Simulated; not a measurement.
# C4H16O4SiSn: results and run times by method

C4H16O4SiSn has 26 atoms, and is taken here as neutral and with spin multiplicity 1. A run at the CCSD(T)/def2-TZVP level (414 basis functions) needed 44 s, on one NVIDIA H100 GPU and 4 threads of an AMD EPYC 7R13 (Zen 3). Every run below took under a minute.

Neighbour distances: Sn–C 2.15 to 2.17 Å, Si–O 1.64 to 1.65 Å, O–H 0.96 Å, C–H 1.10 Å. No bond of normal length joins C4H12Sn and SiH4O4, which come within 2.05 Å. The geometry comes from a search for a transition state. Single points, computed with an electronic-structure code. Settings: core potential. Each run used one NVIDIA H100 GPU and 4 threads of an AMD EPYC 7R13 (Zen 3).

| Method | Basis | Energy (hartree) | Dipole (D) | Wall time | Notes |
| --- | --- | --- | --- | --- | --- |
| LDA | def2-TZVPP | −961.99515 | 0.22 | 2.5 s | also forces |
| PBE-D4 | def2-TZVPP | −966.49741 | 0.23 | 2.4 s | also forces |
| B97M-V | def2-TZVPP | −967.02862 | 0.25 | 3.9 s | also forces |
| r²SCAN-D4 | def2-TZVPP | −967.00605 | 0.22 | 2.8 s | also forces |
| B3LYP-D4 | def2-TZVPP | −967.33276 | 0.23 | 3.0 s | also forces |
| PBE0-D4 | def2-TZVPP | −966.56765 | 0.22 | 2.9 s | also forces |
| ωB97M-V | def2-TZVPP | −966.93449 | 0.23 | 4.3 s | also forces |
| PBE-QIDH | def2-TZVPP | −966.22068 | – | 3.7 s |  |
| MP2 | def2-TZVPP | −965.11698 | – | 2.5 s |  |
| CCSD(T) | def2-TZVP (414 functions) | −965.19876 | – | 44 s |  |

No ratio to PBE-D4/def2-TZVPP is drawn for the higher levels, because of different settings or a GPU on a shared host.

Times are wall-clock times, each measured once on a shared host, where other jobs can slow it. Other jobs may have used the GPU too. The program was a development build of December 2026, and later builds may differ in speed. Unless noted, its times include a search for a lower state from other starts. The results hold for the settings shown, and need not be converged.
